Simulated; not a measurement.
# The cost of calculations on C5H6O4

C5H6O4 (SMILES CC(=O)CC(=O)OC=O) has 15 atoms, and is taken here as neutral and with spin multiplicity 1. A run at the CCSD(T)/def2-SVP level (156 basis functions) took 3.0 min, on 2 threads of an Intel Xeon at 2.5 GHz (Skylake/Cascade Lake). Every run below took under five minutes.

Neighbour distances: C–O 1.19 to 1.41 Å, C–C 1.49 to 1.55 Å, C–H 1.10 to 1.11 Å. Single points, run with an electronic-structure code. Each one ran with 2 threads of an Intel Xeon at 2.5 GHz (Skylake/Cascade Lake).

| Method | Basis | Energy (hartree) | Correlation energy (hartree) | Wall time | Notes |
| --- | --- | --- | --- | --- | --- |
| MP2 | def2-TZVPP (363 functions) | −494.21160 | −1.71864 | 46 s | 9 frozen orbitals |
| CCSD(T) | def2-SVP (156 functions) | −493.38786 | −1.47597 | 3.0 min | 9 frozen orbitals |

No ratio is drawn from the two times, since the runs differ in settings.

Another geometry was used too. Neighbour distances: C–O 1.18 to 1.38 Å, C–C 1.50 to 1.54 Å, C–H 1.09 to 1.10 Å. Single point, computed with an electronic-structure code. Settings: def2-SVP (156 functions); no search from other starts. r²SCAN-D4 took 6.6 s on 2 threads of an Intel Xeon at 2.5 GHz (Skylake/Cascade Lake). Result: energy −494.41309 hartree, HOMO–LUMO gap 3.94 eV.

The CCSD(T)/def2-SVP run was launched with `dft run input.yaml --threads 2 --pin off --max-ram 5220MiB --events-out events.jsonl --progress --plain --runs-dir runs`.

Times are wall-clock times, each measured once on a shared host, where other jobs can slow it. The program was a development build of December 2026, and later builds may differ in speed. Unless noted, its times include a search for a lower state from other starts. The results hold for the settings shown, and need not be converged.
